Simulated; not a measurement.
Ga3AlSb4 at 3 levels of theory: results, times and hardware

The system is a periodic cell of composition Ga3AlSb4. A relaxation of cell and atoms at the r²SCAN level (16 atoms, 4×4×4 k mesh) took 3.3 min, on 8 threads of an Intel Xeon Platinum 8559C (Emerald Rapids).

Starting cell: 16 atoms, space group P1, edges of 7.478, 7.478 and 8.635 Å, angles of 90°, 106.8° and 99.6°, 28.46 Å³ per atom. Relaxations of cell and atoms, computed with an electronic-structure code. Settings: no spin polarisation.

Method  Basis                         k mesh  Relaxed volume (Å³/atom)  Gap (eV)  Wall time  Hardware
PBE     PAW (an earlier set), 420 eV  6×6×6   30.03                     0.10      15 min     8 threads, AMD EPYC 7R43 (Zen 3)
PBEsol  PAW (an earlier set), 420 eV  6×6×6   28.70                     0.36      9.3 min    8 threads, AMD EPYC 7R43 (Zen 3)
r²SCAN  PAW (an earlier set), 500 eV  4×4×4   29.00                     0.79      3.3 min    8 threads, Intel Xeon Platinum 8559C (Emerald Rapids)

No ratio to PBE is drawn for r²SCAN, since the runs differ in hardware and settings.

The r²SCAN run was launched with:
    dft run input.yaml --threads 8 --pin off --max-ram 22528MiB --backend cpu --events-out ev --progress --plain --runs-dir out

Times are wall-clock times, each measured once on a host shared with other jobs, which makes it rough. The program was a development build of December 2026, and later builds may differ in speed. Gaps are read on the k mesh, which can miss the band edges. The results hold for the settings shown, and need not be converged.
